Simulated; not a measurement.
# Timings for C4H7GeNO: r²SCAN, CCSD(T) and more

C4H7GeNO (SMILES [GeH3][NH]c1ccco1) has 14 atoms, and is taken here as neutral and with spin multiplicity 1. A run at the CCSD(T)/def2-SVP level (151 basis functions) finished in 34 s, on 4 threads of an Arm Neoverse V2.

Neighbour distances include: Ge–N 1.84 Å, C–O 1.35 to 1.37 Å, C–N 1.37 Å, C–C 1.36 to 1.43 Å. Single points, computed with an electronic-structure code. Each one ran with 4 threads of an Arm Neoverse V2.
- MP2 (def2-TZVPP, 332 functions; 15 frozen orbitals): 7.5 s; energy −2361.63882 hartree, correlation energy −1.33057 hartree
- CCSD(T) (def2-SVP, 151 functions; 15 frozen orbitals): 34 s; energy −2360.90065 hartree, correlation energy −1.18097 hartree

No cost ratio is given, since the runs differ in settings.

Another geometry was used too. Neighbour distances include: Ge–N 1.82 Å, C–O 1.35 to 1.36 Å, C–N 1.37 Å, C–C 1.35 to 1.42 Å. Single point, computed with an electronic-structure code. Settings: def2-SVP (151 functions); no search from other starts. r²SCAN-D4 took 1.8 s on 4 threads of an Arm Neoverse V2. Result: energy −2362.95284 hartree.

The CCSD(T)/def2-SVP run was launched with `dft run input.yaml --threads 4 --pin off --max-ram 7830MiB --events-out events.jsonl --progress --plain --runs-dir runs`.

Times are wall-clock times, each measured once on a host shared with other jobs, which makes it rough. The times of the program are those of a development build of December 2026. Unless noted, its times include a search for a lower state from other starts. The results hold for the settings shown, and need not be converged.
